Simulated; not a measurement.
# How long does CCSD(T) take for BeAlH2I?

BeAlH2I has 5 atoms, and is taken here as neutral and with spin multiplicity 1. A run at the CCSD(T)/def2-TZVPP level (139 basis functions) needed 9.9 s, on 2 threads of an Intel Xeon at 2.7 GHz. Every run below took under a minute.

Neighbour distances: Be–I 2.22 Å, Be–Al 2.47 Å, Al–H 1.89 Å, Be–H 1.43 Å. Single points, computed with an electronic-structure code. Settings: core potential. Each one ran with 2 threads of an Intel Xeon at 2.7 GHz.

| Method | Basis | Energy (hartree) | Correlation energy (hartree) | HOMO–LUMO gap (eV) | Dipole (D) | Wall time | Notes |
| --- | --- | --- | --- | --- | --- | --- | --- |
| PBE0 | def2-TZVPD (142 functions) | −555.99523 | – | 4.13 | 2.89 | 3.0 s | also forces |
| CCSD(T) | def2-TZVPP (139 functions) | −555.08612 | −0.65933 | – | – | 9.9 s | 9 frozen orbitals |

No ratio is drawn from the two times, since the runs differ in settings.

The CCSD(T)/def2-TZVPP run was launched with `dft run input.yaml --threads 2 --pin off --max-ram 4350MiB --events-out events.jsonl --progress --plain --runs-dir runs`.

Each time is the wall time of a single run on a shared host, where other jobs can slow it. The times of the program are those of a development build of December 2026. Unless noted, its times include a search for a lower state from other starts. Results belong to these settings; their convergence is not shown here.
